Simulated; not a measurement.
# What PBEsol and r²SCAN cost for CdZn7Te8

The system is a periodic cell of composition CdZn7Te8. A run at the r²SCAN level (64 atoms, 1×1×1 shifted k mesh) needed 14 s, on one NVIDIA H100 GPU and 4 threads of an AMD EPYC 7R13 (Zen 3).

Cell: 64 atoms, space group P1, edges of 12.237 Å, angles of 90°, 28.63 Å³ per atom. Single point with forces, populations, fields on a grid and analysis of states, computed with an electronic-structure code. Settings: plane waves to 500 eV with PAW; a 1×1×1 shifted k mesh; no spin polarisation; symmetry off. r²SCAN took 14 s on one NVIDIA H100 GPU and 4 threads of an AMD EPYC 7R13 (Zen 3). Result: gap 2.43 eV, largest force 0.040 eV/Å.

Starting cell: 64 atoms, space group P1, edges of 12.233 Å, angles of 90°, 28.61 Å³ per atom. Relaxation of the atoms and part of the cell, run with an electronic-structure code. Further output: populations. Settings: plane waves to 420 eV with PAW; a 1×1×1 shifted k mesh; no spin polarisation; symmetry off. PBEsol took 15 s on one NVIDIA H100 GPU and 4 threads of an AMD EPYC 7R13 (Zen 3). Result: relaxed volume 28.63 Å³/atom, gap 1.91 eV.

The r²SCAN run was launched with `dft run in.yaml --threads 4 --pin off --max-ram 42750MiB --runs-dir r --events-out ev --progress --plain --backend cuda --devices 0, --max-vram 37GiB`.

Times are wall-clock times, each measured once on a shared host, where other jobs can slow it. Other jobs may have used the GPU too. The program was a development build of December 2026, and later builds may differ in speed. Gaps are read on the k mesh, which can miss the band edges. The results hold for the settings shown, and need not be converged.
